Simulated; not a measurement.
# CH4CuGaSi at 2 levels of theory: results, times and hardware

CH4CuGaSi has 8 atoms, and is taken here as neutral and with spin multiplicity 1. A run at the r²SCAN-D4/def2-SVP level (115 basis functions) finished in 1.6 s, on 2 threads of an Intel Xeon 6975P-C (Granite Rapids). Every run below took under ten seconds.

Neighbour distances include: Cu–Si 2.25 Å, Ga–C 2.23 Å, Si–C 1.87 Å, Cu–H 1.56 Å. Single points, computed with an electronic-structure code. Each run used 2 threads of an Intel Xeon 6975P-C (Granite Rapids).

| Method | Basis | Energy (hartree) | HOMO–LUMO gap (eV) | Wall time | Notes |
| --- | --- | --- | --- | --- | --- |
| r²SCAN-D4 | def2-SVP (115 functions) | −3894.64409 | 1.90 | 1.6 s | no search from other starts |
| HF | STO-3G (54 functions) | −3846.40464 | – | 3.6 s |  |

No ratio is drawn from the two times, since the runs differ in settings.

The r²SCAN-D4/def2-SVP run was launched with `dft run input.yaml --threads 2 --pin off --max-ram 4350MiB --events-out events.jsonl --progress --plain --runs-dir runs`.

Times are wall-clock times, each measured once on a host shared with other jobs, which makes it rough. The times of the program are those of a development build of December 2026. Unless noted, its times include a search for a lower state from other starts. The results hold for the settings shown, and need not be converged.
